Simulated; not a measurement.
# CHGeSi: results and run times by method

CHGeSi has 4 atoms, and is taken here as neutral and with spin multiplicity 2. A run at the CCSDT(Q)/cc-pVDZ level (64 basis functions) took 2.7 min, on 1 thread of an Arm Neoverse V1. Every run below took under five minutes.

Neighbour distances: Ge–Si 2.33 Å, Ge–C 1.90 Å, Si–H 1.54 Å. Single points, run with an electronic-structure code. Hardware for each run: 1 thread of an Arm Neoverse V1.

| Method | Basis | Energy (hartree) | Correlation energy (hartree) | Dipole (D) | Wall time | Notes |
| --- | --- | --- | --- | --- | --- | --- |
| LDA | cc-pVDZ (64 functions) | −2400.25189 | – | – | 11 s | unrestricted |
| PBE | cc-pVDZ (64 functions) | −2404.43061 | – | – | 26 s | unrestricted |
| r²SCAN | cc-pVDZ (64 functions) | −2404.87249 | – | 2.30 | 74 s | unrestricted; also forces |
| HF | cc-pVDZ (64 functions) | −2402.49904 | – | – | 19 s | unrestricted |
| B3LYP | cc-pVDZ (64 functions) | −2404.99778 | – | – | 14 s | unrestricted |
| CAM-B3LYP | cc-pVDZ (64 functions) | −2405.01528 | – | – | 26 s | unrestricted |
| ωB97M-V | cc-pVDZ (64 functions) | −2404.77450 | – | 2.80 | 72 s | unrestricted; also forces |
| B2PLYP | cc-pVDZ (64 functions) | −2404.34313 | – | – | 31 s | 20 frozen orbitals; unrestricted |
| MP2 | 6-31G* (71 functions) | −2402.41673 | −0.19585 | – | 25 s | 20 frozen orbitals; unrestricted; also forces |
| RPA@PBE | cc-pVDZ (64 functions) | −2402.94146 | −0.51818 | – | 25 s | 20 frozen orbitals; unrestricted |
| FIC-NEVPT4(SD)(9,9) | cc-pVDZ (64 functions) | −2402.79894 | – | – | 30 s | frozen core; restricted open-shell |
| CCSD(T) | STO-3G (33 functions) | −2375.22046 | −0.19863 | – | 4.9 s | no frozen orbitals; restricted open-shell |
| CCSDT(Q) | cc-pVDZ (64 functions) | −2402.81328 | −0.34803 | – | 2.7 min | 20 frozen orbitals; restricted open-shell |

No ratio to PBE/cc-pVDZ is drawn for the higher levels, because of different settings or searches for a lower state. ⟨S²⟩ of the unrestricted determinant reaches 2.32, against 0.75 for a pure spin state. The T1 diagnostic reaches 0.083, so coupled cluster is less dependable here than usual.

The CCSDT(Q)/cc-pVDZ run was launched with `dft run in.yaml --threads 1 --pin off --events-out ev --progress --plain --max-ram 2393MiB`.

Each time is the wall time of a single run on a shared host, where other jobs can slow it. The program was a development build of December 2026, and later builds may differ in speed. Unless noted, its times include a search for a lower state from other starts. Results belong to these settings; their convergence is not shown here.
